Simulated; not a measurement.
# How long does CCSD(T) take for C6H4FN?

C6H4FN (SMILES C#Cc1cc(F)c[nH]1) has 12 atoms, and is taken here as neutral and with spin multiplicity 1. A run at the CCSD(T)/def2-SVP level (132 basis functions) finished in 25 s, on 2 threads of an Intel Xeon Platinum 8488C (Sapphire Rapids). Every run below took under a minute.

Neighbour distances include: C–F 1.33 Å, C–N 1.37 to 1.38 Å, C–C 1.22 to 1.42 Å, N–H 1.01 Å. Single points, run with an electronic-structure code. Hardware for each run: 2 threads of an Intel Xeon Platinum 8488C (Sapphire Rapids).

| Method | Basis | Energy (hartree) | Correlation energy (hartree) | Wall time | Notes |
| --- | --- | --- | --- | --- | --- |
| MP2 | def2-TZVPP (304 functions) | −384.85405 | −1.37566 | 12 s | 8 frozen orbitals |
| CCSD(T) | def2-SVP (132 functions) | −384.22879 | −1.18987 | 25 s | 8 frozen orbitals |

No cost ratio is given, since the runs differ in settings.

Another geometry was used too. Neighbour distances include: C–F 1.34 Å, C–N 1.36 to 1.37 Å, C–C 1.20 to 1.40 Å, N–H 1.01 Å. Single point, computed with an electronic-structure code. Settings: def2-SVP (132 functions); no search from other starts. r²SCAN-D4 took 2.1 s on 2 threads of an Intel Xeon Platinum 8488C (Sapphire Rapids). Result: energy −385.05851 hartree, HOMO–LUMO gap 4.27 eV.

The CCSD(T)/def2-SVP run was launched with `dft run input.yaml --threads 2 --pin off --max-ram 5220MiB --events-out events.jsonl --progress --plain --runs-dir runs`.

Times are wall-clock times, each measured once on a shared host, where other jobs can slow it. The program was a development build of December 2026, and later builds may differ in speed. Unless noted, its times include a search for a lower state from other starts. Results belong to these settings; their convergence is not shown here.
